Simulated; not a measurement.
The cost of calculations on CuOF

CuOF has 3 atoms, and is taken here as neutral and with spin multiplicity 1. A run at the CCSDT(Q)/def2-SVP level (59 basis functions) needed 3.0 min, on 1 thread of an Arm Neoverse V2. Every run below took under five minutes.

Neighbour distances: Cu–F 1.71 Å, Cu–O 1.66 Å. Single points, computed with an electronic-structure code. Settings: def2-SVP (59 functions). Each run used 1 thread of an Arm Neoverse V2.

Method    Energy (hartree)  Correlation energy (hartree)  Dipole (D)  Wall time  Notes
PBE       −1814.70874       –                             –           43 s       unrestricted
revPBE    −1814.96577       –                             –           42 s       unrestricted
r²SCAN    −1815.03523       –                             1.62        85 s       unrestricted; also forces
HF        −1812.81923       –                             –           12 s       unrestricted
B3LYP     −1815.15268       –                             –           29 s       unrestricted
PBE0      −1814.68464       –                             1.86        33 s       unrestricted; also forces
r²SCANh   −1814.99574       –                             –           54 s       unrestricted
B2PLYP    −1814.61682       –                             –           47 s       11 frozen orbitals; unrestricted
RPA@PBE   −1813.63724       −1.00318                      –           62 s       11 frozen orbitals; unrestricted
CCSD(T)   −1813.49358       −0.82736                      –           55 s       no frozen orbitals
CCSDT(Q)  −1813.40968       −0.74346                      –           3.0 min    11 frozen orbitals

No ratio to PBE is drawn for the higher levels, because of different settings or searches for a lower state. ⟨S²⟩ of the unrestricted determinant reaches 1.01, against 0.00 for a pure spin state. The T1 diagnostic reaches 0.058, so coupled cluster is less dependable here than usual.

The CCSDT(Q) run was launched with:
    dft run in.yaml --threads 1 --pin off --events-out ev --progress --plain --max-ram 2393MiB

Each time is the wall time of a single run on a shared host, where other jobs can slow it. The program was a development build of December 2026, and later builds may differ in speed. Unless noted, its times include a search for a lower state from other starts. The results hold for the settings shown, and need not be converged.
